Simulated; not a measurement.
# Timings for Mg3ZnO4: PBE, HSE06 and more

The system is a crystal of composition Mg3ZnO4. A run at the HSE06 level (8 atoms, 6×6×6 k mesh) needed 8.7 min, on 4 threads of an AMD EPYC (Zen 3).

Cell: 8 atoms, space group R-3m, edges of 9.887 Å, angles of 17.4°, 9.40 Å³ per atom. Single points with forces, stress and bands on a path, computed with an electronic-structure code. Settings: no spin polarisation. Hardware for each run: 4 threads of an AMD EPYC (Zen 3).

| Method | Basis | k mesh | Gap (eV) | Pressure (GPa) | Largest force (eV/Å) | Wall time |
| --- | --- | --- | --- | --- | --- | --- |
| PBE | PAW, 420 eV | 10×10×10 | 3.39 | 6.2 | 0.125 | 15 s |
| r²SCAN | PAW, 500 eV | 10×10×10 | 4.12 | 0.0 | 0.000 | 27 s |
| HSE06 | PAW, 420 eV | 6×6×6 | 5.19 | −0.1 | 0.031 | 8.7 min |
| PBE0 | PAW, 420 eV | 6×6×6 | 5.93 | 0.0 | 0.030 | 8.3 min |

No ratio to PBE is drawn for r²SCAN, HSE06 or PBE0, since the runs differ in settings.

Starting cell: 8 atoms, space group R-3m, edges of 10.008 Å, angles of 17.4°, 9.76 Å³ per atom. Relaxations of cell and atoms, run with an electronic-structure code. Settings: an 8×8×8 k mesh; no spin polarisation. Hardware for each run: 4 threads of an Arm Neoverse V2.

| Method | Basis | Relaxed volume (Å³/atom) | Gap (eV) | Wall time | Notes |
| --- | --- | --- | --- | --- | --- |
| PBEsol | PAW, 420 eV | 9.44 | 3.27 | 21 s |  |
| r²SCAN | PAW, 500 eV | 9.40 | 4.12 | 37 s | also fields on a grid |

No cost ratio is given, since the runs differ in settings.

The HSE06 run was launched with `dft run input.yaml --threads 4 --pin off --max-ram 6451MiB --backend cpu --events-out ev --progress --plain --runs-dir out`.

Times are wall-clock times, each measured once on a shared host, where other jobs can slow it. The program was a development build of December 2026, and later builds may differ in speed. Gaps are read on the k mesh, which can miss the band edges. Results belong to these settings; their convergence is not shown here.
